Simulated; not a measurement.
# GeSiF2 at 3 levels of theory: results, times and hardware

GeSiF2 (SMILES F[Si](F)=[Ge]) has 4 atoms, and is taken here as neutral and with spin multiplicity 1. A run at the CCSD(T)/def2-TZVPP level (152 basis functions) took 63 s, on 1 thread of an Intel Xeon Platinum 8259CL (Cascade Lake). Every run below took under five minutes.

Neighbour distances: Ge–Si 2.29 Å, Si–F 1.62 Å. Single points, computed with an electronic-structure code. Each one ran with 1 thread of an Intel Xeon Platinum 8259CL (Cascade Lake).

| Method | Basis | Energy (hartree) | Correlation energy (hartree) | HOMO–LUMO gap (eV) | Dipole (D) | Wall time | Notes |
| --- | --- | --- | --- | --- | --- | --- | --- |
| PBE0 | def2-TZVPD (177 functions) | −2565.75927 | – | 1.80 | 1.61 | 11 s | also forces |
| CCSD(T) | def2-TZVPP (152 functions) | −2564.18934 | −0.86195 | – | – | 63 s | 16 frozen orbitals |

No ratio is drawn from the two times, since the runs differ in settings.

Another geometry was used too. Neighbour distances: Ge–Si 2.23 Å, Si–F 1.62 Å. Single point, run with an electronic-structure code. Settings: def2-SVP (78 functions); no search from other starts. r²SCAN-D4 took 1.6 s on 1 thread of an Intel Xeon Platinum 8259CL (Cascade Lake). Result: energy −2565.58358 hartree, HOMO–LUMO gap 0.30 eV.

The CCSD(T)/def2-TZVPP run was launched with `dft run input.yaml --threads 1 --pin off --max-ram 2610MiB --events-out events.jsonl --progress --plain --runs-dir runs`.

Times are wall-clock times, each measured once on a host shared with other jobs, which makes it rough. The times of the program are those of a development build of December 2026. Unless noted, its times include a search for a lower state from other starts. The results hold for the settings shown, and need not be converged.
